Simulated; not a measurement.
# RuOF: results and run times by method

RuOF has 3 atoms, and is taken here with a charge of +1 and with spin multiplicity 1. A run at the CCSDT(Q)/def2-SVP level (59 basis functions) needed 19 s, on one NVIDIA H100 GPU and 2 threads of an AMD EPYC 7R13 (Zen 3).

Neighbour distances: Ru–F 1.82 Å, Ru–O 1.62 Å. Single points, computed with an electronic-structure code. Settings: def2-SVP (59 functions); core potential.

| Method | Energy (hartree) | Correlation energy (hartree) | Wall time | Hardware | Notes |
| --- | --- | --- | --- | --- | --- |
| LDA | −268.12169 | – | 4.1 s | 1 thread, AMD EPYC 7R13 (Zen 3) | unrestricted |
| PBE | −269.31823 | – | 11 s | 1 thread, AMD EPYC 7R13 (Zen 3) | unrestricted |
| r²SCAN | −269.39447 | – | 27 s | 1 thread, AMD EPYC 7R13 (Zen 3) | unrestricted |
| HF | −267.84301 | – | 15 s | 1 thread, AMD EPYC 7R13 (Zen 3) | unrestricted |
| B3LYP | −269.45731 | – | 3.2 s | 1 thread, AMD EPYC 7R13 (Zen 3) | unrestricted |
| PBE0 | −269.23076 | – | 3.6 s | 1 thread, AMD EPYC 7R13 (Zen 3) | unrestricted |
| ωB97M-V | −269.28218 | – | 11 s | 1 thread, AMD EPYC 7R13 (Zen 3) | unrestricted |
| B2PLYP | −269.11197 | – | 14 s | 1 thread, AMD EPYC 7R13 (Zen 3) | 6 frozen orbitals; unrestricted |
| RPA@PBE | −268.68448 | −0.93901 | 12 s | 1 thread, AMD EPYC 7R13 (Zen 3) | 6 frozen orbitals; unrestricted |
| CCSD(T) | −268.47539 | −0.66355 | 4.8 s | 1 thread, AMD EPYC 7R13 (Zen 3) | 6 frozen orbitals |
| CCSDT(Q) | −268.48120 | −0.66936 | 19 s | 1 × NVIDIA H100 + 2 threads, AMD EPYC 7R13 (Zen 3) | 6 frozen orbitals |

No ratio to PBE is drawn for the higher levels, because of different hardware or settings or searches for a lower state. ⟨S²⟩ of the unrestricted determinant reaches 1.38, against 0.00 for a pure spin state. CCSDT(Q) lies 5.81 millihartree below CCSD(T).

The CCSDT(Q) run was launched with `dft run in.yaml --threads 2 --pin off --events-out ev --progress --plain --max-ram 24576MiB --backend cuda --devices 0, --max-vram 18GiB`.

Times are wall-clock times, each measured once on a shared host, where other jobs can slow it. Other jobs may have used the GPU too. The program was a development build of December 2026, and later builds may differ in speed. Unless noted, its times include a search for a lower state from other starts. Results belong to these settings; their convergence is not shown here.
